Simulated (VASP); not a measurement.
# WCoTe: results and run times by method

The system is a crystal of composition WCoTe. A run at the r²SCAN level (6 atoms, 4×4×2 k mesh) needed 25 min in VASP, with 1 MPI rank on an Intel Xeon.

Cell: 6 atoms, space group Pmmn, edges of 5.274, 5.081 and 8.895 Å, angles of 90°, 39.72 Å³ per atom. Single points with forces, stress and fields on a grid, run with VASP 6.6.1. Settings: a 4×4×2 k mesh; no spin polarisation. Hardware for each run: 1 MPI rank on an Intel Xeon.

| Method | Basis | Gap (eV) | Pressure (GPa) | Largest force (eV/Å) | Wall time |
| --- | --- | --- | --- | --- | --- |
| PBEsol | PAW (Co, Te, W_sv), 600 eV | none | −18.8 | 1.607 | 6.6 min |
| r²SCAN | PAW (Co, Te, W_sv), 660 eV | none | −18.6 | 1.615 | 25 min |

No ratio is drawn from the two times, since the runs differ in settings. The forces show that the atoms are well away from equilibrium. The time of r²SCAN includes a first step with PBE, which took 7.4 min.

Each step of the r²SCAN run was launched with `mpirun -np 1 vasp_std > vasp.out`.

Times are wall-clock times, each measured once on a shared host, where other jobs can slow it. The results hold for the settings shown, and need not be converged.
